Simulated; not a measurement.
How long does CCSD(T) take for AgF2?

AgF2 has 3 atoms, and is taken here with a charge of −1 and with spin multiplicity 5, which need not be its ground state. A run at the CCSD(T)/def2-TZVPPD level (136 basis functions) needed 41 s, on 4 threads of an Arm Neoverse V2, building on an earlier run. Every run below took under five minutes.

Neighbour distances: Ag–F 2.09 Å. Single points, computed with an electronic-structure code. Settings: unrestricted; core potential; started from an earlier run. Hardware for each run: 4 threads of an Arm Neoverse V2.

Method     Basis                        Energy (hartree)  Correlation energy (hartree)  Wall time  Notes
BLYP-D4    def2-TZVPD (120 functions)   −346.49489        –                             8.5 s      no search from other starts
PBE-D4     def2-TZVPD (120 functions)   −346.36053        –                             6.5 s      no search from other starts
B97M-V     def2-TZVPD (120 functions)   −346.42469        –                             67 s       no search from other starts
r²SCAN-D4  def2-TZVPD (120 functions)   −346.49036        –                             17 s       no search from other starts
HF         def2-TZVPD (120 functions)   −344.81841        –                             2.6 s      no search from other starts
HSE06-D4   def2-TZVPD (120 functions)   −346.28870        –                             8.5 s      no search from other starts
PBE0-D4    def2-TZVPD (120 functions)   −346.29710        –                             2.5 min
MP2        def2-TZVPD (120 functions)   −345.69791        −0.87950                      4.9 s      2 frozen orbitals; no search from other starts
RPA@PBE    def2-TZVPD (120 functions)   −346.18256        −1.53578                      11 s       2 frozen orbitals; no search from other starts
CCSD(T)    def2-TZVPPD (136 functions)  −345.93232        −1.11333                      41 s       2 frozen orbitals; no search from other starts

No ratio to PBE-D4/def2-TZVPD is drawn for the higher levels, because of different settings or a start from an earlier run. The highest filled level lies above zero in at least one run, where the extra charge is then held only by the finite basis. The T1 diagnostic reaches 0.053, so coupled cluster is less dependable here than usual.

The CCSD(T)/def2-TZVPPD run was launched with:
    dft run in.yaml --threads 4 --pin off --events-out ev --progress --plain --max-ram 3916MiB

Each time is the wall time of a single run on a host shared with other jobs, which makes it rough. The times of the program are those of a development build of December 2026. Unless noted, its times include a search for a lower state from other starts. The results hold for the settings shown, and need not be converged.
